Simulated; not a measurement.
# Timings for SnSi2H2: HF and r²SCAN

SnSi2H2 has 5 atoms, and is taken here as neutral and with spin multiplicity 1. A run at the r²SCAN-D4/def2-SVP level (72 basis functions) took 3.6 s, on 1 thread of an Intel Xeon at 2.5 GHz (Skylake/Cascade Lake). Every run below took under ten seconds.

Neighbour distances: Sn–Si 2.36 Å, Si–Si 2.27 Å, Si–H 1.47 to 1.51 Å. Single points, computed with an electronic-structure code. Hardware for each run: 1 thread of an Intel Xeon at 2.5 GHz (Skylake/Cascade Lake).
- r²SCAN-D4 (def2-SVP, 72 functions; no search from other starts; core potential): 3.6 s; energy −794.26876 hartree
- HF (STO-3G, 47 functions): 2.2 s; energy −6535.48262 hartree

No cost ratio is given, since the runs differ in settings.

The r²SCAN-D4/def2-SVP run was launched with `dft run input.yaml --threads 1 --pin off --max-ram 2610MiB --events-out events.jsonl --progress --plain --runs-dir runs`.

Times are wall-clock times, each measured once on a shared host, where other jobs can slow it. The program was a development build of December 2026, and later builds may differ in speed. Unless noted, its times include a search for a lower state from other starts. Results belong to these settings; their convergence is not shown here.
